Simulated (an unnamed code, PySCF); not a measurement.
C5H13N: results and run times by method

C5H13N (SMILES CCC(N)CC) has 19 atoms, and is taken here as neutral and with spin multiplicity 1. A run at the CCSD(T)/def2-SVP level (149 basis functions) needed 33 s in the unnamed code, on 4 threads of an Arm Neoverse V1.

Neighbour distances: C–N 1.45 Å, C–C 1.52 to 1.54 Å, N–H 1.01 to 1.02 Å, C–H 1.09 to 1.10 Å. NMR calculations, run with PySCF 2.14.0 (with in-house routines). Settings: density fitting. Each one ran with 1 thread of an Arm Neoverse V1.

Method  Basis                     Mean C shielding (ppm)  Mean H shielding (ppm)  HOMO–LUMO gap (eV)  Notes
BLYP    6-311G** (186 functions)  146.7                   31.04                   5.52                also field gradients
PBE0    pcSseg-1 (167 functions)  155.1                   30.54                   8.33                continuum solvent, water

Another geometry was used too. Neighbour distances: C–N 1.46 Å, C–C 1.53 to 1.54 Å, N–H 1.02 Å, C–H 1.10 to 1.11 Å. Single points, run with the unnamed code. Hardware for each run: 4 threads of an Arm Neoverse V1.

Method   Basis                       Energy (hartree)  Correlation energy (hartree)  Wall time  Notes
MP2      def2-TZVPP (368 functions)  −252.55657        −1.10403                      9.3 s      6 frozen orbitals
CCSD(T)  def2-SVP (149 functions)    −252.18812        −1.01089                      33 s       6 frozen orbitals

No cost ratio is given, since the runs differ in settings.

Neighbour distances: C–N 1.45 Å, C–C 1.52 to 1.54 Å, N–H 1.01 to 1.02 Å, C–H 1.09 to 1.10 Å. Single point, run with the unnamed code. Settings: def2-SVP (149 functions); no search from other starts. r²SCAN-D4 took 1.9 s on 4 threads of an Arm Neoverse V1. Result: energy −252.76747 hartree.

The CCSD(T)/def2-SVP run was launched with:
    dft run input.yaml --threads 4 --pin off --max-ram 7830MiB --events-out events.jsonl --progress --plain --runs-dir runs

Times are wall-clock times, each measured once on a shared host, where other jobs can slow it. The unnamed code was a development build of December 2026, and later builds may differ in speed. Unless noted, its times include a search for a lower state from other starts. The results hold for the settings shown, and need not be converged.
